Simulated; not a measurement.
# The cost of calculations on BSiNH4ClF

BSiNH4ClF (SMILES NB[SiH](F)Cl) has 9 atoms, and is taken here as neutral and with spin multiplicity 1. A run at the CCSD(T)/def2-TZVPP level (233 basis functions) needed 2.7 min, on 4 threads of an Arm Neoverse N1. Every run below took under five minutes.

Neighbour distances include: Si–Cl 2.06 Å, Si–F 1.61 Å, B–Si 2.01 Å, B–N 1.38 Å. Single points, run with an electronic-structure code. Each one ran with 4 threads of an Arm Neoverse N1.

| Method | Basis | Energy (hartree) | Correlation energy (hartree) | HOMO–LUMO gap (eV) | Dipole (D) | Wall time | Notes |
| --- | --- | --- | --- | --- | --- | --- | --- |
| LDA | def2-TZVPP (233 functions) | −927.77124 | – | 4.55 | – | 1.8 s |  |
| revPBE-D4 | def2-TZVPP (233 functions) | −931.61255 | – | 4.78 | – | 2.9 s |  |
| B97M-V | def2-TZVPP (233 functions) | −931.57442 | – | 5.29 | – | 14 s |  |
| r²SCAN-D4 | def2-TZVPP (233 functions) | −931.65842 | – | 5.26 | 3.16 | 7.0 s | also forces |
| HSE06-D4 | def2-TZVPP (233 functions) | −931.31513 | – | 6.16 | – | 4.5 s |  |
| PBE0-D4 | def2-TZVPP (233 functions) | −931.33858 | – | 6.95 | – | 4.2 s |  |
| r²SCAN0-D4 | def2-TZVPP (233 functions) | −931.63096 | – | 7.27 | – | 7.5 s |  |
| PBE-QIDH | def2-TZVPP (233 functions) | −931.14301 | – | – | – | 7.5 s | 13 frozen orbitals |
| MP2 | def2-QZVPP (431 functions) | −930.57229 | −0.94270 | – | – | 25 s | 13 frozen orbitals |
| RPA@PBE | def2-TZVPP (233 functions) | −930.95155 | −1.41315 | – | – | 6.5 s | 13 frozen orbitals |
| CCSD(T) | def2-TZVPP (233 functions) | −930.54332 | −0.94432 | – | – | 2.7 min | 13 frozen orbitals |

On like hardware and at like settings, PBE-QIDH/def2-TZVPP took about 4.3 times as long as LDA/def2-TZVPP, RPA@PBE/def2-TZVPP about 3.7 times and CCSD(T)/def2-TZVPP about 93 times. No ratio to LDA/def2-TZVPP is drawn for r²SCAN-D4/def2-TZVPP or MP2/def2-QZVPP, since the runs differ in settings.

The CCSD(T)/def2-TZVPP run was launched with `dft run in.yaml --threads 4 --pin off --events-out ev --progress --plain --max-ram 10444MiB`.

Times are wall-clock times, each measured once on a host shared with other jobs, which makes it rough. The program was a development build of December 2026, and later builds may differ in speed. Unless noted, its times include a search for a lower state from other starts. The results hold for the settings shown, and need not be converged.
